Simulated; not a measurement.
The cost of calculations on GaH2O

GaH2O has 4 atoms, and is taken here as neutral and with spin multiplicity 4, which need not be its ground state. A run at the CCSDT(Q)/cc-pVTZ level (101 basis functions) needed 34 s, on one NVIDIA H100 GPU and 2 threads of an AMD EPYC 7R13 (Zen 3). Every run below took under a minute.

Neighbour distances: Ga–O 1.93 Å, Ga–H 1.76 Å, O–H 0.97 Å. Single points, computed with an electronic-structure code.

Method               Basis                      Energy (hartree)  Correlation energy (hartree)  Dipole (D)  Wall time  Hardware                                            Notes
PBE                  cc-pVTZ (101 functions)    −2000.79346       –                             –           2.1 s      1 × NVIDIA H100 + 2 threads, AMD EPYC 7R13 (Zen 3)  unrestricted
r²SCAN               cc-pVDZ (51 functions)     −2001.02326       –                             1.32        3.4 s      1 thread, Intel Xeon Platinum 8375C (Ice Lake)      unrestricted; also forces
HF                   cc-pVTZ (101 functions)    −1999.19316       –                             –           5.5 s      1 thread, AMD EPYC 7R13 (Zen 3)                     unrestricted
B3LYP                cc-pVTZ (101 functions)    −2001.21434       –                             –           3.2 s      1 × NVIDIA H100 + 2 threads, AMD EPYC 7R13 (Zen 3)  unrestricted
PBE0                 cc-pVDZ (51 functions)     −2000.73312       –                             1.34        2.9 s      1 thread, Intel Xeon Platinum 8375C (Ice Lake)      unrestricted; also forces
ωB97M-V              cc-pVTZ (101 functions)    −2001.02285       –                             1.20        9.0 s      1 × NVIDIA H100 + 2 threads, AMD EPYC 7R13 (Zen 3)  unrestricted; also forces
B2PLYP               cc-pVTZ (101 functions)    −2000.69721       –                             –           4.0 s      1 × NVIDIA H100 + 2 threads, AMD EPYC 7R13 (Zen 3)  15 frozen orbitals; unrestricted
MP2                  def2-SVP (56 functions)    −1999.16236       −0.36209                      –           8.0 s      1 thread, Intel Xeon Platinum 8375C (Ice Lake)      10 frozen orbitals; restricted open-shell; also forces
RPA@PBE              cc-pVTZ (101 functions)    −1999.65272       −0.50440                      –           4.1 s      1 × NVIDIA H100 + 2 threads, AMD EPYC 7R13 (Zen 3)  15 frozen orbitals; unrestricted
FIC-NEVPT4(SD)(3,8)  6-31G (42 functions)       −1998.90885       –                             –           11 s       1 thread, Intel Xeon Platinum 8375C (Ice Lake)      frozen core; restricted open-shell
CCSD(T)              def2-mTZVP (66 functions)  −1999.40267       −0.25435                      –           9.0 s      1 thread, Intel Xeon Platinum 8375C (Ice Lake)      15 frozen orbitals; unrestricted; density fitting
CCSDT(Q)             cc-pVTZ (101 functions)    −1999.50460       −0.31141                      –           34 s       1 × NVIDIA H100 + 2 threads, AMD EPYC 7R13 (Zen 3)  15 frozen orbitals; unrestricted

No ratio to PBE/cc-pVTZ is drawn for the higher levels, because of different hardware or settings or searches for a lower state. The T1 diagnostic reaches 0.054, so coupled cluster is less dependable here than usual. A busy host probably lengthened the runs of B2PLYP/cc-pVTZ and RPA@PBE/cc-pVTZ.

The CCSDT(Q)/cc-pVTZ run was launched with:
    dft run in.yaml --threads 2 --pin off --events-out ev --progress --plain --max-ram 16896MiB --backend cuda --devices 0, --max-vram 18GiB

Each time is the wall time of a single run on a shared host, where other jobs can slow it. Other jobs may have used the GPU too. The times of the program are those of a development build of December 2026. Unless noted, its times include a search for a lower state from other starts. The results hold for the settings shown, and need not be converged.
